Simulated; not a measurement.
# How long does CCSD(T) take for InAlBSiPH6?

InAlBSiPH6 has 11 atoms, and is taken here as neutral and with spin multiplicity 1. A run at the CCSD(T)/def2-TZVPP level (291 basis functions) finished in 3.7 min, on 4 threads of an AMD EPYC 7B13 (Zen 3). Every run below took under five minutes.

Neighbour distances include: In–P 2.78 Å, In–Si 3.12 Å, In–B 2.71 Å, Al–P 2.43 Å. Single points, computed with an electronic-structure code. Settings: core potential. Each run used 4 threads of an AMD EPYC 7B13 (Zen 3).

| Method | Basis | Energy (hartree) | Correlation energy (hartree) | HOMO–LUMO gap (eV) | Dipole (D) | Wall time | Notes |
| --- | --- | --- | --- | --- | --- | --- | --- |
| LDA | def2-TZVPP (291 functions) | −1087.82526 | – | 2.56 | – | 2.1 s |  |
| BLYP-D4 | def2-TZVPP (291 functions) | −1091.88803 | – | 2.53 | – | 3.4 s |  |
| B97M-V | def2-TZVPP (291 functions) | −1091.73631 | – | 2.78 | – | 12 s |  |
| r²SCAN-D4 | def2-TZVPP (291 functions) | −1091.90772 | – | 2.93 | 3.06 | 7.0 s | also forces |
| HSE06-D4 | def2-TZVPP (291 functions) | −1091.51643 | – | 3.35 | – | 6.0 s |  |
| LC-ωPBE | def2-TZVPP (291 functions) | −1091.63594 | – | 8.04 | – | 4.3 s |  |
| PBE0-D4 | def2-TZVPP (291 functions) | −1091.53996 | – | 4.07 | – | 5.5 s |  |
| B2PLYP | def2-TZVPP (291 functions) | −1091.31586 | – | – | – | 11 s | 20 frozen orbitals |
| MP2 | def2-QZVPP (529 functions) | −1090.02917 | −0.99338 | – | – | 35 s | 20 frozen orbitals |
| RPA@PBE | def2-TZVPP (291 functions) | −1090.22619 | −1.28908 | – | – | 8.0 s | 20 frozen orbitals |
| CCSD(T) | def2-TZVPP (291 functions) | −1089.85927 | −0.85064 | – | – | 3.7 min | 20 frozen orbitals |

At the same numerical settings on the same kind of machine, B2PLYP/def2-TZVPP took about 5.0 times as long as LDA/def2-TZVPP, RPA@PBE/def2-TZVPP about 3.8 times and CCSD(T)/def2-TZVPP about 100 times. No ratio to LDA/def2-TZVPP is drawn for r²SCAN-D4/def2-TZVPP or MP2/def2-QZVPP, since the runs differ in settings.

The CCSD(T)/def2-TZVPP run was launched with `dft run in.yaml --threads 4 --pin off --events-out ev --progress --plain --max-ram 10444MiB`.

Times are wall-clock times, each measured once on a shared host, where other jobs can slow it. The program was a development build of December 2026, and later builds may differ in speed. Unless noted, its times include a search for a lower state from other starts. Results belong to these settings; their convergence is not shown here.
